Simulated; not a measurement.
# The cost of calculations on ZnSiNH5

ZnSiNH5 (SMILES [NH2][Zn][SiH3]) has 8 atoms, and is taken here as neutral and with spin multiplicity 1. A run at the CCSD(T)/def2-TZVP level (146 basis functions) took 91 s, on 2 threads of an AMD EPYC (Zen 3). Every run below took under five minutes.

Neighbour distances: Zn–Si 2.35 Å, Zn–N 1.82 Å, Si–H 1.50 Å, N–H 1.02 Å. Single points, computed with an electronic-structure code. Each one ran with 2 threads of an AMD EPYC (Zen 3).

| Method | Basis | Energy (hartree) | Correlation energy (hartree) | HOMO–LUMO gap (eV) | Dipole (D) | Wall time | Notes |
| --- | --- | --- | --- | --- | --- | --- | --- |
| PBE0 | def2-TZVPD (176 functions) | −2126.24476 | – | 5.94 | 0.97 | 14 s | also forces |
| CCSD(T) | def2-TZVP (146 functions) | −2125.11697 | −0.99257 | – | – | 91 s | 11 frozen orbitals |

No cost ratio is given, since the runs differ in settings.

Another geometry was used too. Neighbour distances: Zn–Si 2.36 Å, Zn–N 1.86 Å, Si–H 1.47 Å, N–H 1.01 Å. Single point, run with an electronic-structure code. Settings: def2-SVP (88 functions); no search from other starts. r²SCAN-D4 took 4.2 s on 2 threads of an AMD EPYC (Zen 3). Result: energy −2126.17153 hartree.

The CCSD(T)/def2-TZVP run was launched with `dft run input.yaml --threads 2 --pin off --max-ram 4350MiB --events-out events.jsonl --progress --plain --runs-dir runs`.

Times are wall-clock times, each measured once on a host shared with other jobs, which makes it rough. The program was a development build of December 2026, and later builds may differ in speed. Unless noted, its times include a search for a lower state from other starts. The results hold for the settings shown, and need not be converged.
